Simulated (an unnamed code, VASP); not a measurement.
# KSnP at 2 levels of theory: results, times and hardware

The system is a crystal of composition KSnP. A relaxation of cell and atoms at the r²SCAN+rVV10 level (6 atoms, 6×6×2 k mesh) needed 80 s in the unnamed code, on 2 threads of an AMD EPYC 7R13 (Zen 3).

Starting cell: 6 atoms, space group Pmmn, edges of 3.576, 3.500 and 13.209 Å, angles of 90°, 27.55 Å³ per atom. Relaxation of cell and atoms, computed with the unnamed code. Settings: plane waves to 500 eV with PAW; a 6×6×2 k mesh; no spin polarisation. r²SCAN+rVV10 took 80 s on 2 threads of an AMD EPYC 7R13 (Zen 3). Result: relaxed volume 27.62 Å³/atom, no gap.

The cell is the same as at the start above. Single point with forces and stress, run with VASP 6.6.1. Settings: plane waves to 500 eV with PAW (K_sv, P, Sn_d); a 6×4×2 k mesh; no spin polarisation; PBEsol. Result: no gap, pressure 0.0 GPa, largest force 0.013 eV/Å.

The r²SCAN+rVV10 run was launched with `dft run input.yaml --threads 2 --pin off --max-ram 20275MiB --backend cpu --events-out ev --progress --plain --runs-dir out`.

Each time is the wall time of a single run on a host shared with other jobs, which makes it rough. The unnamed code was a development build of December 2026, and later builds may differ in speed. The 6×4×2 mesh is coarse, and a denser one would cost more. The results hold for the settings shown, and need not be converged.
